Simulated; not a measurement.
# How long does PBE0 take for C6H18LaN3?

C6H18LaN3 has 28 atoms, and is taken here with a charge of +1 and with spin multiplicity 2. A run at the PBE0-D4/def2-TZVP level (427 basis functions) took 6.0 s, on one NVIDIA H100 GPU and 2 threads of an AMD EPYC 7R13 (Zen 3).

Neighbour distances: La–N 2.33 Å, La–C 3.25 to 3.45 Å, C–N 1.44 to 1.45 Å, C–H 1.11 to 1.12 Å. Single points, run with an electronic-structure code. Settings: def2-TZVP (427 functions); unrestricted; no search from other starts; density fitting; core potential. Each one ran with one NVIDIA H100 GPU and 2 threads of an AMD EPYC 7R13 (Zen 3).
- PBE-D4 (started from an earlier run): 5.5 s; energy −434.77153 hartree
- PBE0-D4: 6.0 s; energy −434.77555 hartree
- r²SCANh-D4 (started from an earlier run): 7.0 s; energy −434.99993 hartree

No ratio to PBE-D4 is drawn for PBE0-D4 or r²SCANh-D4, because of different settings or a start from an earlier run.

The PBE0-D4 run was launched with `dft run in.yaml --threads 2 --pin off --events-out ev --progress --plain --max-ram 22528MiB --backend cuda --devices 0, --max-vram 18GiB`.

Each time is the wall time of a single run on a shared host, where other jobs can slow it. Other jobs may have used the GPU too. The times of the program are those of a development build of December 2026. Results belong to these settings; their convergence is not shown here.
